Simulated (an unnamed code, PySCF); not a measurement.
# C5H10S: results and run times by method

C5H10S (SMILES C1CCSCC1) has 16 atoms, and is taken here as neutral and with spin multiplicity 1. A run at the CCSD(T)/def2-TZVPP level (337 basis functions) needed 11 s in the unnamed code, on one NVIDIA H100 GPU and 2 threads of an AMD EPYC 7R13 (Zen 3).

Neighbour distances: C–S 1.80 Å, C–C 1.52 Å, C–H 1.09 to 1.10 Å. Single points, computed with the unnamed code. Hardware for each run: one NVIDIA H100 GPU and 2 threads of an AMD EPYC 7R13 (Zen 3).

| Method | Basis | Energy (hartree) | Correlation energy (hartree) | HOMO–LUMO gap (eV) | Dipole (D) | Wall time | Notes |
| --- | --- | --- | --- | --- | --- | --- | --- |
| LDA | def2-TZVPP (337 functions) | −591.61268 | – | 5.04 | – | 2.5 s |  |
| revPBE-D4 | def2-TZVPP (337 functions) | −594.74817 | – | 5.15 | – | 3.2 s |  |
| B97M-V | def2-TZVPP (337 functions) | −594.74481 | – | 5.72 | – | 5.0 s |  |
| r²SCAN-D4 | def2-TZVPP (337 functions) | −594.69081 | – | 5.68 | 1.85 | 5.5 s | also forces |
| HSE06-D4 | def2-TZVPP (337 functions) | −594.45074 | – | 6.52 | – | 4.6 s |  |
| LC-ωPBE | def2-TZVPP (337 functions) | −594.60581 | – | 12.10 | – | 3.9 s |  |
| PBE0-D4 | def2-TZVPP (337 functions) | −594.47153 | – | 7.30 | – | 3.7 s |  |
| B2PLYP | def2-TZVPP (337 functions) | −594.51909 | – | – | – | 5.5 s | 10 frozen orbitals |
| MP2 | def2-QZVPP (655 functions) | −593.91014 | −1.10791 | – | – | 5.5 s | 10 frozen orbitals |
| RPA@PBE | def2-TZVPP (337 functions) | −594.45540 | −1.73404 | – | – | 11 s | 10 frozen orbitals |
| CCSD(T) | def2-TZVPP (337 functions) | −593.92956 | −1.14759 | – | – | 11 s | 10 frozen orbitals |

No ratio to LDA/def2-TZVPP is drawn for the higher levels, because of different settings or a GPU on a shared host.

Another geometry was used too. Neighbour distances: C–S 1.82 Å, C–C 1.52 to 1.53 Å, C–H 1.09 Å. Single points, computed with PySCF 2.14.0. Settings: 6-31G* (108 functions).

| Method | Energy (hartree) | Correlation energy (hartree) | HOMO–LUMO gap (eV) | Dipole (D) | Notes |
| --- | --- | --- | --- | --- | --- |
| PBE | −594.27350 | – | 5.27 | 1.92 |  |
| r²SCAN | −594.57297 | – | 5.78 | 2.00 |  |
| PBE0 | −594.35269 | – | 7.55 | 1.97 |  |
| B2PLYP | −594.32704 | – | – | – | 10 frozen orbitals |
| CCSD(T) | −593.54264 | −0.86516 | – | – | 10 frozen orbitals |

The CCSD(T)/def2-TZVPP run was launched with `dft run in.yaml --threads 2 --pin off --events-out ev --progress --plain --max-ram 32768MiB --backend cuda --devices 0, --max-vram 18GiB`.

Times are wall-clock times, each measured once on a host shared with other jobs, which makes it rough. Other jobs may have used the GPU too. The times of the unnamed code are those of a development build of December 2026. Unless noted, its times include a search for a lower state from other starts. Results belong to these settings; their convergence is not shown here.
